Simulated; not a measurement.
# C2H8NO2Sc: results and run times by method

C2H8NO2Sc has 14 atoms, and is taken here with a charge of −1 and with spin multiplicity 2. A run at the PBE0/def2-SVPD level (204 basis functions) took 12 s, on 2 threads of an Arm Neoverse V2.

Neighbour distances include: Sc–O 1.88 Å, Sc–N 1.99 Å, Sc–C 3.04 Å, C–N 1.44 Å. Single point, computed with an electronic-structure code. Settings: def2-TZVP (248 functions); unrestricted. ωB97X-V took 30 s on 4 threads of an Arm Neoverse V1. Result: energy −1046.98909 hartree.

Another geometry was used too. Neighbour distances include: Sc–O 1.87 Å, Sc–N 1.98 Å, Sc–C 3.03 Å, C–N 1.44 Å. Single point, computed with an electronic-structure code. Settings: def2-SVPD (204 functions); unrestricted; no search from other starts. PBE0 took 12 s on 2 threads of an Arm Neoverse V2. Result: energy −1046.29163 hartree.

The PBE0/def2-SVPD run was launched with `dft run input.yaml --threads 2 --pin off --max-ram 6090MiB --events-out events.jsonl --progress --plain --runs-dir runs`.

Each time is the wall time of a single run on a host shared with other jobs, which makes it rough. The program was a development build of December 2026, and later builds may differ in speed. Unless noted, its times include a search for a lower state from other starts. Results belong to these settings; their convergence is not shown here.
